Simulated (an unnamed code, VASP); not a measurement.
# Li2La8Ga6O24 at 3 levels of theory: results, times and hardware

The system is a supercell of composition Li2La8Ga6O24. A run at the HSE06 level (40 atoms, 1×1×1 shifted k mesh) took 36 s in the unnamed code, on one NVIDIA GB300 GPU and 8 threads of an Arm Neoverse V2.

Cell: 40 atoms, edges of 7.729 Å, angles of 90°, 11.54 Å³ per atom. Single points with forces, populations and analysis of states, run with the unnamed code. Settings: a 1×1×1 shifted k mesh; spin-polarised; symmetry off. Each run used one NVIDIA GB300 GPU and 8 threads of an Arm Neoverse V2.

| Method | Basis | Gap (eV) | Largest force (eV/Å) | Net moment (μB) | Wall time |
| --- | --- | --- | --- | --- | --- |
| r²SCAN | PAW, 500 eV | 0.14 | 0.182 | 4.00 | 5.6 s |
| HSE06 | PAW, 420 eV | 0.58 | 0.247 | 4.00 | 36 s |

No cost ratio is given, since the runs differ in settings. At one k point in this cell, the results of HSE06 may be off.

The cell is the same as above. Single point with forces, stress, populations and fields on a grid, run with VASP 6.6.1. Settings: plane waves to 650 eV with PAW (Ga_d, La, Li_sv, O); a 1×1×1 shifted k mesh; spin-polarised; symmetry off; PBEsol with 1 MPI rank on an AMD EPYC (Zen 5). Result: pressure 2.4 GPa, largest force 0.113 eV/Å, net moment 0.28 μB.

The HSE06 run was launched with `dft run in.yaml --threads 8 --pin off --max-ram 118750MiB --runs-dir r --events-out ev --progress --plain --backend cuda --devices 0,`.

Times are wall-clock times, each measured once on a shared host, where other jobs can slow it. Other jobs may have used the GPU too. The unnamed code was a development build of December 2026, and later builds may differ in speed. With spin, its times can include a search for a lower state. Gaps lie between the cell's highest filled and lowest empty level on the k mesh. The 1×1×1 mesh is coarse, and a denser one would cost more. Results belong to these settings; their convergence is not shown here.
